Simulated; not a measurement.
# GaPNH at 4 levels of theory: results, times and hardware

GaPNH (SMILES [PH]#[N+][Ga]) has 4 atoms, and is taken here with a charge of +1 and with spin multiplicity 2. A run at the CCSD(T)/def2-SVP level (69 basis functions) finished in 6.3 s, on 1 thread of an Intel Xeon 6975P-C (Granite Rapids). Every run below took under a minute.

Neighbour distances: Ga–N 2.27 Å, P–N 1.55 Å, P–H 1.45 Å. Single points, computed with an electronic-structure code. Settings: unrestricted. Each run used 1 thread of an Intel Xeon 6975P-C (Granite Rapids).

| Method | Basis | Energy (hartree) | Correlation energy (hartree) | Wall time | Notes |
| --- | --- | --- | --- | --- | --- |
| PBE0 | def2-TZVPD (143 functions) | −2320.83333 | – | 5.7 s | also forces |
| MP2 | def2-TZVPP (135 functions) | −2319.25964 | −0.46793 | 12 s | 15 frozen orbitals |
| CCSD(T) | def2-SVP (69 functions) | −2318.81493 | −0.46189 | 6.3 s | 15 frozen orbitals |

No ratio to PBE0/def2-TZVPD is drawn for MP2/def2-TZVPP or CCSD(T)/def2-SVP, since the runs differ in settings. ⟨S²⟩ of the unrestricted determinant reaches 1.06, against 0.75 for a pure spin state. The T1 diagnostic reaches 0.046, so coupled cluster is less dependable here than usual.

Another geometry was used too. Neighbour distances: Ga–N 2.19 Å, P–N 1.51 Å, P–H 1.44 Å. Single point, run with an electronic-structure code. Settings: def2-SVP (69 functions); unrestricted; no search from other starts. r²SCAN-D4 took 1.9 s on 1 thread of an Intel Xeon 6975P-C (Granite Rapids). Result: energy −2320.78039 hartree.

The CCSD(T)/def2-SVP run was launched with `dft run input.yaml --threads 1 --pin off --max-ram 2610MiB --events-out events.jsonl --progress --plain --runs-dir runs`.

Times are wall-clock times, each measured once on a host shared with other jobs, which makes it rough. The program was a development build of December 2026, and later builds may differ in speed. Unless noted, its times include a search for a lower state from other starts. The results hold for the settings shown, and need not be converged.
